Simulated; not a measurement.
# How long does r²SCAN take for C5H8OS2?

C5H8OS2 (SMILES CSC=C(C=O)SC) has 16 atoms, and is taken here as neutral and with spin multiplicity 1. A run at the r²SCAN-D4/def2-SVP level (160 basis functions) needed 2.1 s, on 4 threads of an Arm Neoverse V2. Every run below took under ten seconds.

Neighbour distances: C–S 1.72 to 1.82 Å, C–O 1.21 Å, C–C 1.36 to 1.45 Å, C–H 1.08 to 1.11 Å. Single points, run with an electronic-structure code. Hardware for each run: 4 threads of an Arm Neoverse V2.

| Method | Basis | Energy (hartree) | Wall time | Notes |
| --- | --- | --- | --- | --- |
| r²SCAN-D4 | def2-SVP (160 functions) | −1066.27041 | 2.1 s | no search from other starts |
| HF | STO-3G (56 functions) | −1051.82732 | 0.20 s |  |

No cost ratio is given, since the runs differ in settings.

The r²SCAN-D4/def2-SVP run was launched with `dft run input.yaml --threads 4 --pin off --max-ram 7830MiB --events-out events.jsonl --progress --plain --runs-dir runs`.

Times are wall-clock times, each measured once on a host shared with other jobs, which makes it rough. The program was a development build of December 2026, and later builds may differ in speed. Unless noted, its times include a search for a lower state from other starts. Results belong to these settings; their convergence is not shown here.
